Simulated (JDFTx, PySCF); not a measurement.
# GeH2SO: results and run times by method

The system is GeH2SO in a periodic box. A run at the G₀W₀@PBE0 level (5 atoms, 1×1×1 k mesh) finished in 21 s in PySCF, on 2 threads of an Arm Neoverse V2, building on an earlier run.

Cell: 5 atoms, edges of 12.000, 13.000 and 11.000 Å, angles of 90°. Single points, computed with PySCF 2.14.0. Settings: Gaussian basis 6-31g* (all-electron); a 1×1×1 k mesh; no spin polarisation; integrals read from an earlier run. Each one ran with 2 threads of an Arm Neoverse V2.

| Method | Gap (eV) | Correlation energy (eV/atom) | Wall time | Notes |
| --- | --- | --- | --- | --- |
| RPA@PBE | – | −4.350 | 25 s | 15 frozen bands; time includes a second solve with a finite-size correction |
| G₀W₀@PBE0 | 9.18 | – | 21 s | 15 frozen bands |

No ratio is drawn from the two times, because of a start from an earlier run. The 9.18 eV of G₀W₀@PBE0 is a quasiparticle gap; its starting point has 5.44 eV.

The cell is the same as above. Single point with forces, run with JDFTx 1.7.0 (patched build). Settings: plane waves to 1143 eV with PseudoDojo-SR-PBE-0.5-standard with smoothed tails; a 1×1×1 k mesh; no spin polarisation. PBE result: gap 3.62 eV, largest force 0.641 eV/Å.

The forces show that the atoms are well away from equilibrium.

The G₀W₀@PBE0 run was launched with `OMP_NUM_THREADS=2 python -u run.py > log`.

Times are wall-clock times, each measured once on a shared host, where other jobs can slow it. Gaps lie between the cell's highest filled and lowest empty level on the k mesh. The results hold for the settings shown, and need not be converged.
